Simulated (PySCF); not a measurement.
# What BP86 and B3LYP cost for CeS4

CeS4 has 5 atoms, and is taken here as neutral and with spin multiplicity 1. A run at the B3LYP level (102 basis functions) finished in 5.4 s in PySCF, on 2 threads of an Arm Neoverse V1, building on an earlier run. Every run below took under ten seconds.

Neighbour distances: Ce–S 2.59 Å, S–S 2.14 Å. Single points with forces, computed with PySCF 2.14.0. Settings: Ce lcecp-2-SVP with ECP46, S def2-SVP (102 functions); density fitting; started from an earlier run. Each run used 2 threads of an Arm Neoverse V1.

| Method | Energy (hartree) | HOMO–LUMO gap (eV) | Wall time |
| --- | --- | --- | --- |
| BP86 | −1631.21364 | 1.43 | 6.2 s |
| revPBE | −1630.72816 | 1.48 | 5.8 s |
| B3LYP | −1631.02708 | 2.59 | 5.4 s |
| TPSSh | −1631.03616 | 2.27 | 6.8 s |

No ratio to BP86 is drawn for B3LYP or TPSSh, because of a start from an earlier run.

The B3LYP run was launched with `OMP_NUM_THREADS=2 python run.py`.

Times are wall-clock times, each measured once on a host shared with other jobs, which makes it rough. Results belong to these settings; their convergence is not shown here.
